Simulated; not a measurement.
# How long does r²SCAN take for C3H4Al?

C3H4Al (SMILES CC#[C][AlH+]) has 8 atoms, and is taken here with a charge of +1 and with spin multiplicity 1. A run at the r²SCAN-D4/def2-SVP level (80 basis functions) needed 1.9 s, on 2 threads of an Intel Xeon at 2.5 GHz (Skylake/Cascade Lake).

Neighbour distances: Al–C 1.87 Å, C–C 1.23 to 1.42 Å, Al–H 1.54 Å, C–H 1.09 Å. Single points, run with an electronic-structure code. Each one ran with 2 threads of an Intel Xeon at 2.5 GHz (Skylake/Cascade Lake).

| Method | Basis | Energy (hartree) | Wall time | Notes |
| --- | --- | --- | --- | --- |
| r²SCAN-D4 | def2-SVP (80 functions) | −358.54730 | 1.9 s | no search from other starts |
| HF | STO-3G (28 functions) | −353.32453 | 0.40 s |  |

No cost ratio is given, since the runs differ in settings.

The r²SCAN-D4/def2-SVP run was launched with `dft run input.yaml --threads 2 --pin off --max-ram 4350MiB --events-out events.jsonl --progress --plain --runs-dir runs`.

Times are wall-clock times, each measured once on a host shared with other jobs, which makes it rough. The times of the program are those of a development build of December 2026. Unless noted, its times include a search for a lower state from other starts. The results hold for the settings shown, and need not be converged.
